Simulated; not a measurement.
# What PBE and CCSD(T) cost for C5H3

C5H3 has 8 atoms, and is taken here with a charge of −1 and with spin multiplicity 1. A run at the CCSD(T)/def2-TZVPPD level (236 basis functions) needed 5.3 min, on 4 threads of an Arm Neoverse V2, building on an earlier run. Every run below took under ten minutes.

Neighbour distances: C–C 1.23 to 1.66 Å, C–H 1.07 to 1.11 Å. Single points, run with an electronic-structure code. Settings: no search from other starts. Each run used 4 threads of an Arm Neoverse V2.

| Method | Basis | Energy (hartree) | Correlation energy (hartree) | HOMO–LUMO gap (eV) | Wall time | Notes |
| --- | --- | --- | --- | --- | --- | --- |
| LDA | def2-TZVPD (212 functions) | −190.44712 | – | 3.18 | 0.90 s | started from an earlier run |
| PBE-D4 | def2-TZVPD (212 functions) | −191.98814 | – | 3.00 | 1.8 s | started from an earlier run; also forces |
| r²SCAN-D4 | def2-TZVPD (212 functions) | −192.11228 | – | 3.83 | 2.8 s | started from an earlier run |
| HF | STO-3G (28 functions) | −188.36631 | – | 15.37 | 0.10 s |  |
| HSE06-D4 | def2-TZVPD (212 functions) | −191.98224 | – | 3.85 | 2.1 s | started from an earlier run |
| PBE0-D4 | def2-TZVPD (212 functions) | −191.99358 | – | 4.52 | 2.3 s | started from an earlier run |
| B2PLYP | def2-TZVPD (212 functions) | −192.05787 | – | – | 3.6 s | 5 frozen orbitals; started from an earlier run |
| MP2 | def2-TZVPD (212 functions) | −191.73233 | −0.78062 | – | 2.0 s | 5 frozen orbitals; started from an earlier run |
| CCSD(T) | def2-TZVPPD (236 functions) | −191.80176 | −0.84907 | – | 5.3 min | 5 frozen orbitals; started from an earlier run |

No ratio to PBE-D4/def2-TZVPD is drawn for the higher levels, since the runs differ in settings. The highest filled level lies above zero in at least one run, where the extra charge is then held only by the finite basis.

The CCSD(T)/def2-TZVPPD run was launched with `dft run in.yaml --threads 4 --pin off --events-out ev --progress --plain --max-ram 4787MiB`.

Each time is the wall time of a single run on a host shared with other jobs, which makes it rough. The program was a development build of December 2026, and later builds may differ in speed. Results belong to these settings; their convergence is not shown here.
